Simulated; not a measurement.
The cost of calculations on GeSiNH5O

GeSiNH5O (SMILES N[SiH]1[O][GeH2]1) has 9 atoms, and is taken here as neutral and with spin multiplicity 1. A run at the CCSD(T)/def2-TZVPP level (222 basis functions) took 66 s, on 4 threads of an Intel Xeon Platinum 8175M (Skylake). Every run below took under five minutes.

Neighbour distances include: Ge–Si 2.28 Å, Ge–O 1.92 Å, Si–O 1.63 Å, Si–N 1.69 Å. Single points, run with an electronic-structure code. Each one ran with 4 threads of an Intel Xeon Platinum 8175M (Skylake).

Method      Basis                       Energy (hartree)  Correlation energy (hartree)  HOMO–LUMO gap (eV)  Dipole (D)  Wall time  Notes
LDA         def2-TZVPP (222 functions)  −2494.27791       –                             3.83                –           1.2 s
revPBE-D4   def2-TZVPP (222 functions)  −2499.35447       –                             3.93                –           1.7 s
B97M-V      def2-TZVPP (222 functions)  −2499.10820       –                             4.31                –           6.0 s
r²SCAN-D4   def2-TZVPP (222 functions)  −2499.50166       –                             4.32                2.81        3.8 s      also forces
HSE06-D4    def2-TZVPP (222 functions)  −2499.06226       –                             5.01                –           3.1 s
PBE0-D4     def2-TZVPP (222 functions)  −2499.07485       –                             5.78                –           2.7 s
r²SCAN0-D4  def2-TZVPP (222 functions)  −2499.45644       –                             6.04                –           4.0 s
PBE-QIDH    def2-TZVPP (222 functions)  −2498.63935       –                             –                   –           4.8 s      16 frozen orbitals
MP2         def2-QZVPP (423 functions)  −2497.83063       −1.13405                      –                   –           18 s       16 frozen orbitals
RPA@PBE     def2-TZVPP (222 functions)  −2497.88631       −1.31936                      –                   –           4.1 s      16 frozen orbitals
CCSD(T)     def2-TZVPP (222 functions)  −2497.52049       −0.88207                      –                   –           66 s       16 frozen orbitals

At the same numerical settings on the same kind of machine, PBE-QIDH/def2-TZVPP took about 4.0 times as long as LDA/def2-TZVPP, RPA@PBE/def2-TZVPP about 3.4 times and CCSD(T)/def2-TZVPP about 55 times. No ratio to LDA/def2-TZVPP is drawn for r²SCAN-D4/def2-TZVPP or MP2/def2-QZVPP, since the runs differ in settings.

The CCSD(T)/def2-TZVPP run was launched with:
    dft run in.yaml --threads 4 --pin off --events-out ev --progress --plain --max-ram 10444MiB

Each time is the wall time of a single run on a host shared with other jobs, which makes it rough. The program was a development build of December 2026, and later builds may differ in speed. Unless noted, its times include a search for a lower state from other starts. The results hold for the settings shown, and need not be converged.
